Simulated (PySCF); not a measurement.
# C5H12O2P at 2 levels of theory: results, times and hardware

C5H12O2P (SMILES CC(C)(C)P(C)(=O)[O-]) has 20 atoms, and is taken here with a charge of −1 and with spin multiplicity 1. An NMR calculation at the PBE0/pcSseg-1 level (203 basis functions) took 39 s in PySCF, on 1 thread of an Arm Neoverse V2. Every run below took under a minute.

Neighbour distances: P–O 1.52 Å, C–P 1.85 to 1.89 Å, C–C 1.52 to 1.53 Å, C–H 1.10 to 1.11 Å. NMR calculations, run with PySCF 2.14.0 (with in-house routines). Settings: pcSseg-1 (203 functions); density fitting. Each run used 1 thread of an Arm Neoverse V2.

| Method | Mean C shielding (ppm) | Mean H shielding (ppm) | HOMO–LUMO gap (eV) | Wall time | Notes |
| --- | --- | --- | --- | --- | --- |
| B97-2 | 157.5 | 30.54 | 6.57 | 39 s |  |
| PBE0 | 159.1 | 30.32 | 7.68 | 39 s | continuum solvent, dichloromethane |

No ratio is drawn from the two times, since the runs differ in settings.

Each time is the wall time of a single run on a shared host, where other jobs can slow it. Results belong to these settings; their convergence is not shown here.
